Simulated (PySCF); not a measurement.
# How long does MP2 take for C3H3O?

C3H3O has 7 atoms, and is taken here with a charge of +1 and with spin multiplicity 1. A run at the MP2/6-311++G(2d,2p) level (138 basis functions) finished in 8.4 s in PySCF, on 1 thread of an Arm Neoverse V1.

Neighbour distances: C–O 1.19 Å, C–C 1.35 to 1.62 Å, C–H 1.07 to 1.08 Å. Single points, run with PySCF 2.14.0.
- PBE0 (cc-pVTZ, 162 functions): 28 s on 1 thread of an Arm Neoverse V2; energy −190.73499 hartree, HOMO–LUMO gap 3.65 eV
- MP2 (6-311++G(2d,2p), 138 functions; 4 frozen orbitals): 8.4 s on 1 thread of an Arm Neoverse V1; energy −190.45382 hartree, correlation energy −0.63386 hartree

No ratio is drawn from the two times, since the runs differ in hardware and settings.

The MP2/6-311++G(2d,2p) run was launched with `OMP_NUM_THREADS=1 python calc.py`.

Times are wall-clock times, each measured once on a shared host, where other jobs can slow it. The results hold for the settings shown, and need not be converged.
